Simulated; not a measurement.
# The cost of calculations on C4H4

C4H4 has 8 atoms, and is taken here with a charge of +1 and with spin multiplicity 2. A run at the CCSD(T)/def2-TZVPP level (180 basis functions) finished in 9.9 min, on 2 threads of an Arm Neoverse V1.

Neighbour distances: C–C 1.31 to 1.43 Å, C–H 1.08 Å. Single points, computed with an electronic-structure code. Settings: unrestricted. Each one ran with 2 threads of an Arm Neoverse V1.

| Method | Basis | Energy (hartree) | Correlation energy (hartree) | Wall time | Notes |
| --- | --- | --- | --- | --- | --- |
| PBE-D4 | def2-TZVPP (180 functions) | −154.25410 | – | 2.6 s |  |
| r²SCAN-D4 | def2-TZVPP (180 functions) | −154.36654 | – | 6.0 s |  |
| B3LYP-D4 | def2-TZVPP (180 functions) | −154.46981 | – | 3.8 s |  |
| PBE0-D4 | def2-TZVPP (180 functions) | −154.27159 | – | 3.5 s |  |
| ωB97M-V | def2-TZVPP (180 functions) | −154.38956 | – | 13 s |  |
| B2PLYP | def2-TZVPP (180 functions) | −154.31585 | – | 6.0 s | 4 frozen orbitals |
| MP2 | def2-QZVPP (348 functions) | −154.08806 | −0.59709 | 19 s | 4 frozen orbitals |
| CCSD(T) | def2-TZVPP (180 functions) | −154.10283 | −0.61840 | 9.9 min | 4 frozen orbitals |

No ratio to PBE-D4/def2-TZVPP is drawn for the higher levels, because of different settings or searches for a lower state.

The CCSD(T)/def2-TZVPP run was launched with `dft run in.yaml --threads 2 --pin off --events-out ev --progress --plain --max-ram 4352MiB`.

Times are wall-clock times, each measured once on a shared host, where other jobs can slow it. The program was a development build of December 2026, and later builds may differ in speed. Unless noted, its times include a search for a lower state from other starts. The results hold for the settings shown, and need not be converged.
